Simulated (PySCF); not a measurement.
# C5H12BNO: results and run times by method

C5H12BNO (SMILES CC#C[BH-]([NH3+])OCC) has 20 atoms, and is taken here as neutral and with spin multiplicity 1. An NMR calculation at the PBE0/pcSseg-1 level (196 basis functions) finished in 48 s in PySCF, on 1 thread of an Arm Neoverse N1. Every run below took under five minutes.

Neighbour distances include: C–O 1.40 Å, B–O 1.40 Å, C–C 1.20 to 1.53 Å, B–N 1.84 Å. NMR calculations, computed with PySCF 2.14.0 (with in-house routines). Settings: pcSseg-1 (196 functions); density fitting. Hardware for each run: 1 thread of an Arm Neoverse N1.
- PBE: 77 s; mean C shielding 124.5 ppm, mean H shielding 29.32 ppm, HOMO–LUMO gap 5.04 eV
- PBE0 (also field gradients): 48 s; mean C shielding 128.9 ppm, mean H shielding 29.43 ppm, HOMO–LUMO gap 7.18 eV

No ratio is drawn from the two times, since the runs differ in settings.

Each time is the wall time of a single run on a shared host, where other jobs can slow it. Results belong to these settings; their convergence is not shown here.
